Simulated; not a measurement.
# Mo24HTe47 at 3 levels of theory: results, times and hardware

The system is a supercell of composition Mo24HTe47 with a charge of −1 per cell. A run at the HSE06 level (72 atoms, 1×1×1 shifted k mesh) finished in 72 s, on one NVIDIA H100 GPU and 4 threads of an AMD EPYC 7R13 (Zen 3), building on an earlier run.

Cell: 72 atoms, edges of 12.031, 12.031 and 13.773 Å, angles of 90°, 90° and 120°, 23.98 Å³ per atom. Single points with forces, computed with an electronic-structure code. Settings: no spin polarisation. Each one ran with one NVIDIA H100 GPU and 4 threads of an AMD EPYC 7R13 (Zen 3).
- PBE (plane waves to 420 eV with PAW (an earlier set); 2×2×2 shifted mesh; started from an earlier run; also populations and analysis of states): 19 s; gap 0.29 eV, largest force 0.078 eV/Å
- r²SCAN (plane waves to 500 eV with PAW (an earlier set); 2×2×2 shifted mesh): 17 s; gap 0.38 eV, largest force 0.287 eV/Å
- HSE06 (plane waves to 420 eV with PAW (an earlier set); 1×1×1 shifted mesh; started from an earlier run; also populations and analysis of states): 72 s; gap 0.85 eV, largest force 0.556 eV/Å

No ratio to PBE is drawn for r²SCAN or HSE06, since the runs differ in settings.

Times are wall-clock times, each measured once on a host shared with other jobs, which makes it rough. Other jobs may have used the GPU too. The program was a development build of December 2026, and later builds may differ in speed. Gaps lie between the cell's highest filled and lowest empty level on the k mesh. The results hold for the settings shown, and need not be converged.
